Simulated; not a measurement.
# LiF2 at 6 levels of theory: results, times and hardware

LiF2 (SMILES FF.[Li+]) has 3 atoms, and is taken here with a charge of +1 and with spin multiplicity 1. A run at the CCSD(T)/def2-TZVPPD level (102 basis functions) needed 0.95 s, on 2 threads of an AMD EPYC 9R45 (Zen 5).

Neighbour distances: F–F 1.38 Å. No bond of normal length joins Li and F2, which come within 3.98 Å. Single points, run with an electronic-structure code. Settings: def2-TZVPPD (102 functions). Each run used 2 threads of an AMD EPYC 9R45 (Zen 5).

| Method | Energy (hartree) | Correlation energy (hartree) | HOMO–LUMO gap (eV) | Wall time | Notes |
| --- | --- | --- | --- | --- | --- |
| PBE-D4 | −206.68240 | – | – | 0.25 s |  |
| r²SCAN-D4 | −206.80115 | – | – | 0.40 s |  |
| B3LYP-D4 | −206.88859 | – | – | 0.30 s |  |
| PBE0-D4 | −206.67365 | – | 8.18 | 0.30 s |  |
| ωB97M-V | −206.82946 | – | – | 0.85 s |  |
| CCSD(T) | −206.58112 | −0.57521 | – | 0.95 s | 2 frozen orbitals |

No ratio to PBE-D4 is drawn for the higher levels, because of a very short run.

The CCSD(T) run was launched with `dft run in.yaml --threads 2 --pin off --events-out ev --progress --plain --max-ram 5222MiB`.

Times are wall-clock times, each measured once on a shared host, where other jobs can slow it. The program was a development build of December 2026, and later builds may differ in speed. Unless noted, its times include a search for a lower state from other starts. The results hold for the settings shown, and need not be converged.
